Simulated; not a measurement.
What PBE0 and CCSD(T) cost for SiSbNH4

SiSbNH4 (SMILES [SiH3][NH+]=[Sb-]) has 7 atoms, and is taken here as neutral and with spin multiplicity 3, which need not be its ground state. A run at the CCSD(T)/def2-TZVP level (142 basis functions) needed 7.6 min, on 1 thread of an AMD EPYC (Zen 3).

Neighbour distances: Sb–N 2.06 Å, Si–N 1.74 Å, Si–H 1.49 to 1.50 Å, N–H 1.02 Å. Single points, run with an electronic-structure code. Settings: unrestricted; core potential. Each one ran with 1 thread of an AMD EPYC (Zen 3).

Method   Basis                       Energy (hartree)  Correlation energy (hartree)  Dipole (D)  Wall time  Notes
PBE0     def2-TZVPD (172 functions)  −586.74630        –                             0.93        21 s       also forces
CCSD(T)  def2-TZVP (142 functions)   −585.70484        −0.67437                      –           7.6 min    10 frozen orbitals

No ratio is drawn from the two times, since the runs differ in settings.

The CCSD(T)/def2-TZVP run was launched with:
    dft run input.yaml --threads 1 --pin off --max-ram 2610MiB --events-out events.jsonl --progress --plain --runs-dir runs

Each time is the wall time of a single run on a host shared with other jobs, which makes it rough. The program was a development build of December 2026, and later builds may differ in speed. Unless noted, its times include a search for a lower state from other starts. Results belong to these settings; their convergence is not shown here.
